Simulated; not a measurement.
The cost of calculations on LiAlSiNH5

LiAlSiNH5 has 9 atoms, and is taken here as neutral and with spin multiplicity 1. A run at the CCSD(T)/def2-TZVPP level (204 basis functions) took 49 s, on 2 threads of an Arm Neoverse V1. Every run below took under a minute.

Neighbour distances include: Al–Si 2.59 Å, Si–N 1.83 Å, Al–N 1.85 Å, Li–Si 2.60 Å. Single points, computed with an electronic-structure code. Settings: def2-TZVPP (204 functions). Each run used 2 threads of an Arm Neoverse V1.

Method     Energy (hartree)  Correlation energy (hartree)  HOMO–LUMO gap (eV)  Wall time  Notes
PBE-D4     −596.91759        –                             –                   2.8 s
r²SCAN-D4  −597.20730        –                             –                   6.0 s
B3LYP-D4   −597.36380        –                             –                   3.6 s
PBE0-D4    −596.97769        –                             5.03                3.6 s
ωB97M-V    −597.22242        –                             –                   13 s
CCSD(T)    −596.28688        −0.54112                      –                   49 s       11 frozen orbitals

At the same numerical settings on the same kind of machine, r²SCAN-D4 took about 2.1 times as long as PBE-D4, ωB97M-V about 4.5 times and CCSD(T) about 17 times.

The CCSD(T) run was launched with:
    dft run in.yaml --threads 2 --pin off --events-out ev --progress --plain --max-ram 4352MiB

Each time is the wall time of a single run on a shared host, where other jobs can slow it. The program was a development build of December 2026, and later builds may differ in speed. Unless noted, its times include a search for a lower state from other starts. The results hold for the settings shown, and need not be converged.
